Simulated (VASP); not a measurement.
The cost of calculations on Cu3Br2Cl

The system is an interface cell of composition Cu3Br2Cl. A run at the HSE06 level (6 atoms, 4×4×2 k mesh) finished in 50 min in VASP, with 1 MPI rank on an Intel Xeon (Emerald Rapids).

Cell: 6 atoms, edges of 3.740, 3.740 and 9.902 Å, angles of 90°, 90° and 120°. Single points with forces and stress, run with VASP 6.6.1. Settings: plane waves to 520 eV with PAW (Br, Cl, Cu); no spin polarisation.

Method  k mesh  Gap (eV)  Largest force (eV/Å)  Wall time  Hardware
PBEsol  6×6×3   0.53      0.013                 74 s       1 MPI rank, Intel Xeon
HSE06   4×4×2   2.26      0.057                 50 min     1 MPI rank, Intel Xeon (Emerald Rapids)

No cost ratio is given, since the runs differ in hardware and settings. The time of HSE06 includes a first step with PBE, which took 31 s.

Each step of the HSE06 run was launched with:
    mpirun -np 1 vasp_std > vasp.out

Each time is the wall time of a single run on a host shared with other jobs, which makes it rough. Gaps lie between the cell's highest filled and lowest empty level on the k mesh. The results hold for the settings shown, and need not be converged.
